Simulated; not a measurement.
# What PBE and r²SCAN cost for SrWN3

The system is a crystal of composition SrWN3. A relaxation of cell and atoms at the r²SCAN level (5 atoms, 4×4×4 k mesh) needed 24 s, on 1 thread of a virtual AMD Turin (Zen 5).

Starting cell: 5 atoms, space group Pm-3m, edges of 4.131 Å, angles of 90°, 14.10 Å³ per atom. Relaxations of cell and atoms, run with an electronic-structure code. Further output: populations. Settings: a 4×4×4 k mesh; spin-polarised.
- PBE (plane waves to 420 eV with PAW): 14 s on 1 thread of an Arm Neoverse V2; relaxed volume 13.11 Å³/atom, no gap, net moment 0.64 μB
- r²SCAN (plane waves to 500 eV with PAW): 24 s on 1 thread of a virtual AMD Turin (Zen 5); relaxed volume 12.90 Å³/atom, no gap, net moment 0.63 μB

No cost ratio is given, since the runs differ in hardware and settings.

The r²SCAN run was launched with `dft run input.yaml --threads 1 --pin off --max-ram 3072MiB --backend cpu --events-out ev --progress --plain --runs-dir out`.

Each time is the wall time of a single run on a shared host, where other jobs can slow it. The times of the program are those of a development build of December 2026. Some runs may not have reached the lowest state. The results hold for the settings shown, and need not be converged.
